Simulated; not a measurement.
# GaGeSiHO: results and run times by method

GaGeSiHO (SMILES O=[Si]=[GeH][Ga]) has 5 atoms, and is taken here as neutral and with spin multiplicity 1. A run at the r²SCAN-D4/def2-SVP level (101 basis functions) finished in 1.8 s, on 1 thread of an Intel Xeon 6975P-C (Granite Rapids). Every run below took under ten seconds.

Neighbour distances: Ga–Ge 2.74 Å, Ge–Si 2.29 Å, Si–O 1.52 Å, Ge–H 1.81 Å. Single points, computed with an electronic-structure code. Each one ran with 1 thread of an Intel Xeon 6975P-C (Granite Rapids).

| Method | Basis | Energy (hartree) | HOMO–LUMO gap (eV) | Wall time | Notes |
| --- | --- | --- | --- | --- | --- |
| r²SCAN-D4 | def2-SVP (101 functions) | −4366.42214 | 1.77 | 1.8 s | no search from other starts |
| HF | STO-3G (51 functions) | −4312.45668 | – | 2.3 s |  |

No ratio is drawn from the two times, since the runs differ in settings.

The r²SCAN-D4/def2-SVP run was launched with `dft run input.yaml --threads 1 --pin off --max-ram 2610MiB --events-out events.jsonl --progress --plain --runs-dir runs`.

Each time is the wall time of a single run on a host shared with other jobs, which makes it rough. The program was a development build of December 2026, and later builds may differ in speed. Unless noted, its times include a search for a lower state from other starts. Results belong to these settings; their convergence is not shown here.
